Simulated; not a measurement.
# What PBE and PBE0 cost for Ge4H8O4

Ge4H8O4 has 16 atoms, and is taken here with a charge of +1 and with spin multiplicity 2. A run at the PBE0-D4/def2-TZVP level (364 basis functions) took 2.1 min, on 4 threads of an Arm Neoverse V1. Every run below took under five minutes.

Neighbour distances: Ge–O 1.80 Å, Ge–H 1.55 Å. Single points, run with an electronic-structure code. Settings: def2-TZVP (364 functions); unrestricted; no search from other starts. Each run used 4 threads of an Arm Neoverse V1.

| Method | Energy (hartree) | Wall time | Notes |
| --- | --- | --- | --- |
| LDA | −8598.89283 | 13 s | started from an earlier run |
| PBE-D4 | −8612.13370 | 21 s | started from an earlier run |
| PBE0-D4 | −8612.31993 | 2.1 min |  |

No ratio to PBE-D4 is drawn for PBE0-D4, since the runs differ in settings.

The PBE0-D4 run was launched with `dft run in.yaml --threads 4 --pin off --events-out ev --progress --plain --max-ram 6963MiB`.

Each time is the wall time of a single run on a shared host, where other jobs can slow it. The times of the program are those of a development build of December 2026. The results hold for the settings shown, and need not be converged.
